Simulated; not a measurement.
# C4H10GeO: results and run times by method

C4H10GeO (SMILES C[O][GeH2][CH]1CC1) has 16 atoms, and is taken here as neutral and with spin multiplicity 1. A run at the r²SCAN-D4/def2-SVP level (152 basis functions) finished in 1.2 s, on 4 threads of an Intel Xeon Platinum 8375C (Ice Lake). Every run below took under ten seconds.

Neighbour distances include: Ge–O 1.76 Å, Ge–C 1.97 Å, C–O 1.41 Å, C–C 1.49 to 1.50 Å. Single points, run with an electronic-structure code. Hardware for each run: 4 threads of an Intel Xeon Platinum 8375C (Ice Lake).

| Method | Basis | Energy (hartree) | Wall time | Notes |
| --- | --- | --- | --- | --- |
| r²SCAN-D4 | def2-SVP (152 functions) | −2310.06010 | 1.2 s | no search from other starts |
| HF | STO-3G (53 functions) | −2281.03588 | 0.26 s |  |

No cost ratio is given, since the runs differ in settings.

The r²SCAN-D4/def2-SVP run was launched with `dft run input.yaml --threads 4 --pin off --max-ram 7830MiB --events-out events.jsonl --progress --plain --runs-dir runs`.

Times are wall-clock times, each measured once on a shared host, where other jobs can slow it. The times of the program are those of a development build of December 2026. Unless noted, its times include a search for a lower state from other starts. The results hold for the settings shown, and need not be converged.
